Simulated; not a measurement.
# Timings for InPb4N3: PBE and r²SCAN

The system is a crystal of composition InPb4N3. A run at the r²SCAN level (8 atoms, 12×12×2 k mesh) finished in 2.3 min, on 1 thread of an Arm Neoverse N1.

Cell: 8 atoms, space group P3m1, edges of 3.429, 3.429 and 16.504 Å, angles of 90°, 90° and 120°, 21.01 Å³ per atom. Single points with forces and stress, computed with an electronic-structure code. Settings: no spin polarisation. Each one ran with 1 thread of an Arm Neoverse N1.
- PBE (plane waves to 420 eV with PAW; 6×6×2 mesh): 17 s; no gap, pressure 0.1 GPa, largest force 0.070 eV/Å
- r²SCAN (plane waves to 500 eV with PAW; 12×12×2 mesh): 2.3 min; no gap, pressure −2.6 GPa, largest force 0.330 eV/Å

No cost ratio is given, since the runs differ in settings.

The r²SCAN run was launched with `dft run input.yaml --threads 1 --pin off --max-ram 2560MiB --backend cpu --events-out ev --progress --plain --runs-dir out`.

Times are wall-clock times, each measured once on a host shared with other jobs, which makes it rough. The program was a development build of December 2026, and later builds may differ in speed. Results belong to these settings; their convergence is not shown here.
